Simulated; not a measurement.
# How long does r²SCAN take for C4H4BNOS?

C4H4BNOS (SMILES Bc1ncsc1C=O) has 12 atoms, and is taken here as neutral and with spin multiplicity 1. A run at the r²SCAN-D4/def2-SVP level (136 basis functions) needed 2.6 s, on 2 threads of an Intel Xeon 6975P-C (Granite Rapids). Every run below took under ten seconds.

Neighbour distances include: C–S 1.73 to 1.74 Å, C–O 1.21 Å, C–N 1.28 to 1.36 Å, C–C 1.40 to 1.45 Å. Single points, run with an electronic-structure code. Each one ran with 2 threads of an Intel Xeon 6975P-C (Granite Rapids).

| Method | Basis | Energy (hartree) | HOMO–LUMO gap (eV) | Wall time | Notes |
| --- | --- | --- | --- | --- | --- |
| r²SCAN-D4 | def2-SVP (136 functions) | −707.25670 | 2.63 | 2.6 s | no search from other starts |
| HF | STO-3G (48 functions) | −697.02339 | – | 0.32 s |  |

No cost ratio is given, since the runs differ in settings.

The r²SCAN-D4/def2-SVP run was launched with `dft run input.yaml --threads 2 --pin off --max-ram 5220MiB --events-out events.jsonl --progress --plain --runs-dir runs`.

Each time is the wall time of a single run on a shared host, where other jobs can slow it. The times of the program are those of a development build of December 2026. Unless noted, its times include a search for a lower state from other starts. The results hold for the settings shown, and need not be converged.
